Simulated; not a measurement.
# InBGeH3Cl at 2 levels of theory: results, times and hardware

InBGeH3Cl has 7 atoms, and is taken here as neutral and with spin multiplicity 3, which need not be its ground state. A run at the PBE0/def2-TZVPD level (220 basis functions) took 19 s, on 2 threads of an Arm Neoverse V1. Every run below took under a minute.

Neighbour distances: In–Cl 2.91 Å, Ge–Cl 2.38 Å, B–Ge 2.10 Å, B–H 1.22 to 1.25 Å. Single point, computed with an electronic-structure code. Settings: def2-TZVPD (220 functions); unrestricted; core potential. PBE0 took 19 s on 2 threads of an Arm Neoverse V1. Result: energy −2753.57564 hartree.

Another geometry was used too. Neighbour distances: In–Cl 2.64 Å, Ge–Cl 2.36 Å, B–Ge 2.10 Å, B–H 1.19 to 1.24 Å. Single point, computed with an electronic-structure code. Settings: def2-SVP (105 functions); unrestricted; no search from other starts; core potential. r²SCAN-D4 took 4.8 s on 2 threads of an Arm Neoverse V1. Result: energy −2753.59097 hartree.

The PBE0/def2-TZVPD run was launched with `dft run input.yaml --threads 2 --pin off --max-ram 4350MiB --events-out events.jsonl --progress --plain --runs-dir runs`.

Each time is the wall time of a single run on a host shared with other jobs, which makes it rough. The times of the program are those of a development build of December 2026. Unless noted, its times include a search for a lower state from other starts. Results belong to these settings; their convergence is not shown here.
